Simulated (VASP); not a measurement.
# How long does r²SCAN take for LaSi2?

The system is a crystal of composition LaSi2. A relaxation of cell and atoms at the r²SCAN level (3 atoms, 12×12×9 k mesh) took 30 min in VASP, with 1 MPI rank on an AMD EPYC 7R13 (Zen 3).

Starting cell: 3 atoms, space group P6/mmm, edges of 3.960, 3.960 and 4.268 Å, angles of 90°, 90° and 120°, 19.32 Å³ per atom. Relaxations of cell and atoms, computed with VASP 6.6.1. Settings: plane waves to 600 eV with PAW (La, Si); a 12×12×9 k mesh; no spin polarisation.
- PBE: 5.1 min with 1 MPI rank on an Intel Xeon Platinum 8488C (Sapphire Rapids); relaxed volume 21.65 Å³/atom, no gap
- r²SCAN: 30 min with 1 MPI rank on an AMD EPYC 7R13 (Zen 3); relaxed volume 21.64 Å³/atom, no gap

No cost ratio is given, since the runs differ in hardware. A busy host probably lengthened the run of PBE.

The r²SCAN run was launched with `mpirun -np 1 vasp_std > vasp.out`.

Each time is the wall time of a single run on a host shared with other jobs, which makes it rough. The results hold for the settings shown, and need not be converged.
